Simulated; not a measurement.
CH7BGaGeLi: results and run times by method

CH7BGaGeLi has 12 atoms, and is taken here as neutral and with spin multiplicity 1. A run at the r²SCAN-D4/def2-SVP level (136 basis functions) needed 9.3 s, on 2 threads of an AMD EPYC (Zen 3). Every run below took under a minute.

Neighbour distances include: Ga–Ge 2.72 Å, B–Ge 2.04 Å, Li–Ge 2.67 Å, Li–Ga 3.07 Å. No bond of normal length joins CH6BGaGeLi and H, which come within 1.96 Å. Single points, run with an electronic-structure code. Each one ran with 2 threads of an AMD EPYC (Zen 3).

Method     Basis                     Energy (hartree)  Wall time  Notes
r²SCAN-D4  def2-SVP (136 functions)  −4075.83267       9.3 s      no search from other starts
HF         STO-3G (58 functions)     −4025.65692       11 s

No cost ratio is given, since the runs differ in settings.

The r²SCAN-D4/def2-SVP run was launched with:
    dft run input.yaml --threads 2 --pin off --max-ram 4350MiB --events-out events.jsonl --progress --plain --runs-dir runs

Times are wall-clock times, each measured once on a shared host, where other jobs can slow it. The times of the program are those of a development build of December 2026. Unless noted, its times include a search for a lower state from other starts. Results belong to these settings; their convergence is not shown here.
